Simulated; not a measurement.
# Mo18AsS34 at 4 levels of theory: results, times and hardware

The system is a supercell of composition Mo18AsS34 with a charge of −1 per cell. A run at the HSE06 level (53 atoms, 1×1×1 shifted k mesh) finished in 11 s, on one NVIDIA H100 GPU and 2 threads of an AMD EPYC 7R13 (Zen 3), building on an earlier run. Every run below took under a minute.

Cell: 53 atoms, edges of 9.367, 9.367 and 12.083 Å, angles of 90°, 90° and 120°, 17.32 Å³ per atom. Single points with forces, computed with an electronic-structure code. Settings: a 1×1×1 shifted k mesh; no spin polarisation. Hardware for each run: one NVIDIA H100 GPU and 2 threads of an AMD EPYC 7R13 (Zen 3).
- LDA (plane waves to 420 eV with PAW (an earlier set)): 3.9 s; gap 1.04 eV, largest force 0.425 eV/Å
- PBE (plane waves to 550 eV with PAW (an earlier set)): 6.0 s; gap 1.08 eV, largest force 0.007 eV/Å
- r²SCAN (plane waves to 500 eV with PAW (an earlier set)): 5.7 s; gap 1.23 eV, largest force 0.450 eV/Å
- HSE06 (plane waves to 420 eV with PAW (an earlier set); started from an earlier run; also populations and analysis of states): 11 s; largest force 0.707 eV/Å

No ratio to PBE is drawn for r²SCAN or HSE06, since the runs differ in settings. At one k point in this cell, the results of HSE06 may be off.

Times are wall-clock times, each measured once on a shared host, where other jobs can slow it. Other jobs may have used the GPU too. The times of the program are those of a development build of December 2026. Gaps lie between the cell's highest filled and lowest empty level on the k mesh. The 1×1×1 mesh is coarse, and a denser one would cost more. Results belong to these settings; their convergence is not shown here.
